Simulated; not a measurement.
# What PBE and full CI cost for CH2NP

CH2NP (SMILES NC#P) has 5 atoms, and is taken here as neutral and with spin multiplicity 3, which need not be its ground state. A run at the full CI/STO-3G level (21 basis functions) took 92 s, on 1 thread of an Arm Neoverse V2.

Neighbour distances: C–P 1.56 Å, C–N 1.32 Å, N–H 1.01 Å. Single points, computed with an electronic-structure code. Settings: STO-3G (21 functions); unrestricted. Each run used 1 thread of an Arm Neoverse V2.

| Method | Energy (hartree) | Correlation energy (hartree) | Wall time | Notes |
| --- | --- | --- | --- | --- |
| PBE | −429.83702 | – | 3.9 s |  |
| SVWN5 | −428.01891 | – | 2.2 s |  |
| r²SCAN | −430.06049 | – | 14 s |  |
| HF | −429.01663 | – | 0.40 s |  |
| B3LYP | −430.11722 | – | 3.9 s |  |
| HSE06 | −429.88910 | – | 4.5 s |  |
| PBE0 | −429.90055 | – | 3.9 s |  |
| B2PLYP | −429.82111 | – | 4.5 s | 7 frozen orbitals |
| MP2 | −429.12344 | −0.10681 | 0.46 s | 7 frozen orbitals |
| RPA@PBE | −429.24481 | −0.25301 | 5.7 s | 7 frozen orbitals |
| CCSD(T) | −429.17646 | −0.15983 | 0.66 s | 7 frozen orbitals |
| full CI | −429.17916 | – | 92 s | 7 frozen orbitals |

No ratio to PBE is drawn for the higher levels, because of different settings or searches for a lower state. MP2 gives 67 % of the correlation energy of CCSD(T). The T1 diagnostic reaches 0.092, so coupled cluster is less dependable here than usual.

The full CI run was launched with `dft run job.yaml --threads 1 --pin off --max-ram 2610MiB --events-out events.jsonl --progress --plain --runs-dir runs`.

Each time is the wall time of a single run on a shared host, where other jobs can slow it. The program was a development build of December 2026, and later builds may differ in speed. Unless noted, its times include a search for a lower state from other starts. The results hold for the settings shown, and need not be converged.
